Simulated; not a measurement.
# B4H10O11 at 2 levels of theory: results, times and hardware

B4H10O11 has 25 atoms, and is taken here with a charge of +1 and with spin multiplicity 2. A run at the PBE0-D4/def2-SVP level (260 basis functions) needed 39 s, on 4 threads of an Arm Neoverse V2. Every run below took under a minute.

Neighbour distances: B–O 1.35 to 1.39 Å, O–H 0.97 to 1.00 Å. No bond of normal length joins B2H4O5, BH3O3 and BH3O3, which come within 1.76 Å. Single points, run with an electronic-structure code. Settings: def2-SVP (260 functions); unrestricted; no search from other starts. Each one ran with 4 threads of an Arm Neoverse V2.

| Method | Energy (hartree) | Wall time | Notes |
| --- | --- | --- | --- |
| PBE-D4 | −931.52231 | 17 s | started from an earlier run |
| PBE0-D4 | −931.49891 | 39 s |  |

No cost ratio is given, since the runs differ in settings.

The PBE0-D4 run was launched with `dft run in.yaml --threads 4 --pin off --events-out ev --progress --plain --max-ram 6963MiB`.

Each time is the wall time of a single run on a host shared with other jobs, which makes it rough. The times of the program are those of a development build of December 2026. The results hold for the settings shown, and need not be converged.
